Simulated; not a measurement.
# How long does PBE-QIDH take for Ge2Te5?

Ge2Te5 has 7 atoms, and is taken here with a charge of +1 and with spin multiplicity 2. A run at the PBE-QIDH/def2-SVP level (194 basis functions) needed 47 s, on 4 threads of an Arm Neoverse V1, building on an earlier run. Every run below took under a minute.

Neighbour distances: Te–Te 2.74 to 2.84 Å, Ge–Te 2.51 to 2.58 Å. Single points, computed with an electronic-structure code. Settings: def2-SVP (194 functions); unrestricted; no search from other starts; core potential. Hardware for each run: 4 threads of an Arm Neoverse V1.
- PBE-D4 (started from an earlier run): 15 s; energy −5492.89044 hartree
- PBE0-D4: 53 s; energy −5493.04493 hartree
- PBE-QIDH (38 frozen orbitals; started from an earlier run): 47 s; energy −5490.88644 hartree

No ratio to PBE-D4 is drawn for PBE0-D4 or PBE-QIDH, because of different settings or a start from an earlier run.

The PBE-QIDH run was launched with `dft run in.yaml --threads 4 --pin off --events-out ev --progress --plain --max-ram 4787MiB`.

Times are wall-clock times, each measured once on a shared host, where other jobs can slow it. The program was a development build of December 2026, and later builds may differ in speed. Results belong to these settings; their convergence is not shown here.
